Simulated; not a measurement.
# C4H4N2O: results and run times by method

C4H4N2O (SMILES C=Nc1cocn1) has 11 atoms, and is taken here as neutral and with spin multiplicity 1. A run at the r²SCAN-D4/def2-SVP level (118 basis functions) took 0.92 s, on 2 threads of an AMD EPYC 9R45 (Zen 5). Every run below took under ten seconds.

Neighbour distances: C–O 1.34 to 1.35 Å, C–N 1.26 to 1.38 Å, C–C 1.37 Å, C–H 1.07 to 1.09 Å. Single points, run with an electronic-structure code. Each run used 2 threads of an AMD EPYC 9R45 (Zen 5).

| Method | Basis | Energy (hartree) | Wall time | Notes |
| --- | --- | --- | --- | --- |
| r²SCAN-D4 | def2-SVP (118 functions) | −339.07493 | 0.92 s | no search from other starts |
| HF | STO-3G (39 functions) | −333.19853 | 0.14 s |  |

No cost ratio is given, since the runs differ in settings.

The r²SCAN-D4/def2-SVP run was launched with `dft run input.yaml --threads 2 --pin off --max-ram 4350MiB --events-out events.jsonl --progress --plain --runs-dir runs`.

Times are wall-clock times, each measured once on a host shared with other jobs, which makes it rough. The times of the program are those of a development build of December 2026. Unless noted, its times include a search for a lower state from other starts. The results hold for the settings shown, and need not be converged.
